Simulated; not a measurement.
# What PBE and CCSD(T) cost for CH6OSiTe

CH6OSiTe (SMILES C[Te][SiH2]O) has 10 atoms, and is taken here as neutral and with spin multiplicity 1. A run at the CCSD(T)/def2-TZVPP level (238 basis functions) needed 5.0 min, on 4 threads of an Arm Neoverse N1. Every run below took under ten minutes.

Neighbour distances include: Si–Te 2.47 Å, C–Te 2.15 Å, Si–O 1.65 Å, Si–H 1.49 Å. Single points, run with an electronic-structure code. Settings: core potential. Each run used 4 threads of an Arm Neoverse N1.

| Method | Basis | Energy (hartree) | Correlation energy (hartree) | HOMO–LUMO gap (eV) | Dipole (D) | Wall time | Notes |
| --- | --- | --- | --- | --- | --- | --- | --- |
| PBE-D4 | def2-TZVPP (238 functions) | −674.28641 | – | 3.74 | 1.95 | 4.0 s | also forces |
| r²SCAN-D4 | def2-TZVPP (238 functions) | −674.59592 | – | 4.19 | 2.08 | 7.5 s | also forces |
| PBE0-D4 | def2-TZVPP (238 functions) | −674.34200 | – | 5.56 | – | 4.7 s |  |
| ωB97M-V | def2-TZVPP (238 functions) | −674.47411 | – | 9.40 | 2.06 | 19 s | also forces |
| ωB97X-V | def2-TZVPP (238 functions) | −674.47915 | – | 9.73 | – | 13 s |  |
| B2PLYP | def2-TZVPP (238 functions) | −674.19234 | – | – | – | 9.5 s | 11 frozen orbitals |
| MP2 | def2-QZVPP (446 functions) | −673.51455 | −1.21416 | – | – | 33 s | 11 frozen orbitals |
| CCSD(T) | def2-TZVPP (238 functions) | −673.33562 | −1.05215 | – | – | 5.0 min | 11 frozen orbitals |

On like hardware and at like settings, r²SCAN-D4/def2-TZVPP took about 1.9 times as long as PBE-D4/def2-TZVPP, and ωB97M-V/def2-TZVPP about 4.7 times. No ratio to PBE-D4/def2-TZVPP is drawn for the other higher levels, since the runs differ in settings.

The CCSD(T)/def2-TZVPP run was launched with `dft run in.yaml --threads 4 --pin off --events-out ev --progress --plain --max-ram 10444MiB`.

Each time is the wall time of a single run on a host shared with other jobs, which makes it rough. The program was a development build of December 2026, and later builds may differ in speed. Unless noted, its times include a search for a lower state from other starts. Results belong to these settings; their convergence is not shown here.
